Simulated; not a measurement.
# Timings for Li3V4CuO12: PBE and r²SCAN

The system is a crystal of composition Li3V4CuO12. A run at the r²SCAN level (20 atoms, 4×4×5 k mesh) finished in 3.8 min, on 1 thread of an Arm Neoverse V2. Every run below took under five minutes.

Cell: 20 atoms, space group C2, edges of 6.865, 6.865 and 5.866 Å, angles of 105.9°, 105.9° and 83.3°, 12.77 Å³ per atom. Single points with forces, stress, populations and field gradients, run with an electronic-structure code. Settings: a 4×4×5 k mesh; no spin polarisation. Each run used 1 thread of an Arm Neoverse V2.
- PBE (plane waves to 420 eV with PAW): 2.0 min; gap 1.01 eV, pressure −4.3 GPa, largest force 0.904 eV/Å
- r²SCAN (plane waves to 500 eV with PAW): 3.8 min; gap 1.05 eV, pressure −8.4 GPa, largest force 1.364 eV/Å

No cost ratio is given, since the runs differ in settings. The forces show that the atoms are well away from equilibrium.

The r²SCAN run was launched with `dft run input.yaml --threads 1 --pin off --max-ram 2560MiB --backend cpu --events-out ev --progress --plain --runs-dir out`.

Each time is the wall time of a single run on a host shared with other jobs, which makes it rough. The times of the program are those of a development build of December 2026. Gaps are read on the k mesh, which can miss the band edges. Results belong to these settings; their convergence is not shown here.
